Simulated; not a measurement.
# C5H7FO2: results and run times by method

C5H7FO2 (SMILES O=C1CCC(F)CO1) has 15 atoms, and is taken here as neutral and with spin multiplicity 1. A run at the CCSD(T)/def2-SVP level (147 basis functions) needed 34 s, on 4 threads of an Arm Neoverse V2.

Neighbour distances: C–F 1.38 Å, C–O 1.20 to 1.41 Å, C–C 1.51 to 1.53 Å, C–H 1.10 Å. Single points, run with an electronic-structure code. Hardware for each run: 4 threads of an Arm Neoverse V2.
- MP2 (def2-TZVPP, 346 functions; 8 frozen orbitals): 7.8 s; energy −444.29401 hartree, correlation energy −1.52718 hartree
- CCSD(T) (def2-SVP, 147 functions; 8 frozen orbitals): 34 s; energy −443.55163 hartree, correlation energy −1.30737 hartree

No ratio is drawn from the two times, since the runs differ in settings.

Another geometry was used too. Neighbour distances: C–F 1.38 Å, C–O 1.20 to 1.41 Å, C–C 1.52 to 1.54 Å, C–H 1.09 to 1.10 Å. Single point, computed with an electronic-structure code. Settings: def2-SVP (147 functions); no search from other starts. r²SCAN-D4 took 1.8 s on 4 threads of an Arm Neoverse V2. Result: energy −444.47621 hartree.

The CCSD(T)/def2-SVP run was launched with `dft run input.yaml --threads 4 --pin off --max-ram 7830MiB --events-out events.jsonl --progress --plain --runs-dir runs`.

Each time is the wall time of a single run on a host shared with other jobs, which makes it rough. The times of the program are those of a development build of December 2026. Unless noted, its times include a search for a lower state from other starts. Results belong to these settings; their convergence is not shown here.
